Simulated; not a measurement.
# C2H3InNa: results and run times by method

C2H3InNa (SMILES C=[CH][In][Na]) has 7 atoms, and is taken here as neutral and with spin multiplicity 2. A run at the r²SCAN-D4/def2-SVP level (84 basis functions) took 3.9 s, on 2 threads of an Arm Neoverse V1.

Neighbour distances: Na–In 3.71 Å, In–C 2.32 Å, C–C 1.34 Å, C–H 1.09 to 1.11 Å. Single points, run with an electronic-structure code. Settings: unrestricted. Hardware for each run: 2 threads of an Arm Neoverse V1.

| Method | Basis | Energy (hartree) | Wall time | Notes |
| --- | --- | --- | --- | --- |
| r²SCAN-D4 | def2-SVP (84 functions) | −430.26504 | 3.9 s | no search from other starts; core potential |
| HF | STO-3G (49 functions) | −5919.08032 | 1.8 s |  |

No cost ratio is given, since the runs differ in settings. ⟨S²⟩ of the unrestricted determinant reaches 1.00, against 0.75 for a pure spin state.

The r²SCAN-D4/def2-SVP run was launched with `dft run input.yaml --threads 2 --pin off --max-ram 4350MiB --events-out events.jsonl --progress --plain --runs-dir runs`.

Times are wall-clock times, each measured once on a host shared with other jobs, which makes it rough. The program was a development build of December 2026, and later builds may differ in speed. Unless noted, its times include a search for a lower state from other starts. The results hold for the settings shown, and need not be converged.
